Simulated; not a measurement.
# How long does full CI take for AlSiH5?

AlSiH5 (SMILES [AlH2][SiH3]) has 7 atoms, and is taken here as neutral and with spin multiplicity 3, which need not be its ground state. A run at the full CI/STO-3G level (23 basis functions) finished in 24 s, on 1 thread of an Arm Neoverse V1. Every run below took under a minute.

Neighbour distances: Al–Si 2.42 Å, Si–H 1.48 Å, Al–H 1.57 Å. Single points, run with an electronic-structure code. Settings: STO-3G (23 functions); unrestricted. Each one ran with 1 thread of an Arm Neoverse V1.

| Method | Energy (hartree) | Correlation energy (hartree) | Wall time | Notes |
| --- | --- | --- | --- | --- |
| BLYP | −528.29433 | – | 7.8 s |  |
| PBE | −528.04322 | – | 7.8 s |  |
| r²SCAN | −528.30849 | – | 21 s |  |
| HF | −527.22763 | – | 0.46 s |  |
| B3LYP | −528.37602 | – | 6.0 s |  |
| HSE06 | −528.10635 | – | 7.2 s |  |
| PBE0 | −528.11891 | – | 6.0 s |  |
| B2PLYP | −528.05345 | – | 7.2 s | 10 frozen orbitals |
| MP2 | −527.29704 | −0.06940 | 0.54 s | 10 frozen orbitals |
| CCSD(T) | −527.33913 | −0.11149 | 0.70 s | 10 frozen orbitals |
| CCSDT | −527.33982 | −0.11218 | 1.6 s | 10 frozen orbitals |
| CCSDT(Q) | −527.33978 | −0.11215 | 1.8 s | 10 frozen orbitals |
| CCSDTQ | −527.33976 | −0.11213 | 40 s | 10 frozen orbitals |
| full CI | −527.33973 | – | 24 s | 10 frozen orbitals |

No ratio to PBE is drawn for the higher levels, because of different settings or searches for a lower state. CCSDTQ lies 0.63 millihartree below CCSD(T).

The full CI run was launched with `dft run job.yaml --threads 1 --pin off --max-ram 2610MiB --events-out events.jsonl --progress --plain --runs-dir runs`.

Each time is the wall time of a single run on a shared host, where other jobs can slow it. The times of the program are those of a development build of December 2026. Unless noted, its times include a search for a lower state from other starts. The results hold for the settings shown, and need not be converged.
